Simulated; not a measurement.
# C2H5FOS at 11 levels of theory: results, times and hardware

C2H5FOS (SMILES CSC(O)F) has 10 atoms, and is taken here as neutral and with spin multiplicity 1. A run at the CCSD(T)/def2-TZVPP level (236 basis functions) took 2.7 min, on 4 threads of an Arm Neoverse V1.

Neighbour distances include: C–S 1.80 to 1.81 Å, C–F 1.38 Å, C–O 1.36 Å, O–H 0.97 Å. Single points, computed with an electronic-structure code. Hardware for each run: 4 threads of an Arm Neoverse V1.

| Method | Basis | Energy (hartree) | Correlation energy (hartree) | HOMO–LUMO gap (eV) | Dipole (D) | Wall time | Notes |
| --- | --- | --- | --- | --- | --- | --- | --- |
| LDA | def2-TZVPP (236 functions) | −649.32552 | – | 4.92 | – | 1.6 s |  |
| BLYP-D4 | def2-TZVPP (236 functions) | −652.55109 | – | 4.95 | – | 1.9 s |  |
| B97M-V | def2-TZVPP (236 functions) | −652.43826 | – | 5.63 | – | 9.5 s |  |
| r²SCAN-D4 | def2-TZVPP (236 functions) | −652.44952 | – | 5.62 | 1.31 | 4.9 s | also forces |
| BHLYP-D4 | def2-TZVPP (236 functions) | −652.47786 | – | 9.32 | – | 4.0 s |  |
| HSE06-D4 | def2-TZVPP (236 functions) | −652.17790 | – | 6.48 | – | 4.3 s |  |
| PBE0-D4 | def2-TZVPP (236 functions) | −652.19760 | – | 7.26 | – | 4.7 s |  |
| B2PLYP | def2-TZVPP (236 functions) | −652.29676 | – | – | – | 6.0 s | 9 frozen orbitals |
| MP2 | def2-QZVPP (448 functions) | −651.70665 | −1.09123 | – | – | 22 s | 9 frozen orbitals |
| RPA@PBE | def2-TZVPP (236 functions) | −652.13220 | −1.60185 | – | – | 5.5 s | 9 frozen orbitals |
| CCSD(T) | def2-TZVPP (236 functions) | −651.67702 | −1.08443 | – | – | 2.7 min | 9 frozen orbitals |

On like hardware and at like settings, B2PLYP/def2-TZVPP took about 3.8 times as long as LDA/def2-TZVPP, RPA@PBE/def2-TZVPP about 3.4 times and CCSD(T)/def2-TZVPP about 100 times. No ratio to LDA/def2-TZVPP is drawn for r²SCAN-D4/def2-TZVPP or MP2/def2-QZVPP, since the runs differ in settings.

The CCSD(T)/def2-TZVPP run was launched with `dft run in.yaml --threads 4 --pin off --events-out ev --progress --plain --max-ram 10444MiB`.

Times are wall-clock times, each measured once on a host shared with other jobs, which makes it rough. The program was a development build of December 2026, and later builds may differ in speed. Unless noted, its times include a search for a lower state from other starts. The results hold for the settings shown, and need not be converged.
